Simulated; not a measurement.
The cost of calculations on BSiHIF

BSiHIF (SMILES FB([SiH])I) has 5 atoms, and is taken here as neutral and with spin multiplicity 3, which need not be its ground state. A run at the r²SCAN-D4/def2-SVP level (77 basis functions) took 4.5 s, on 1 thread of an Arm Neoverse V2.

Neighbour distances: B–I 2.16 Å, B–Si 1.89 Å, B–F 1.34 Å, Si–H 1.47 Å. Single points, run with an electronic-structure code. Settings: unrestricted. Hardware for each run: 1 thread of an Arm Neoverse V2.

Method     Basis                    Energy (hartree)  Wall time  Notes
r²SCAN-D4  def2-SVP (77 functions)  −712.32370        4.5 s      no search from other starts; core potential
HF         STO-3G (47 functions)    −7259.28541       0.80 s

No cost ratio is given, since the runs differ in settings.

The r²SCAN-D4/def2-SVP run was launched with:
    dft run input.yaml --threads 1 --pin off --max-ram 2610MiB --events-out events.jsonl --progress --plain --runs-dir runs

Times are wall-clock times, each measured once on a host shared with other jobs, which makes it rough. The times of the program are those of a development build of December 2026. Unless noted, its times include a search for a lower state from other starts. The results hold for the settings shown, and need not be converged.
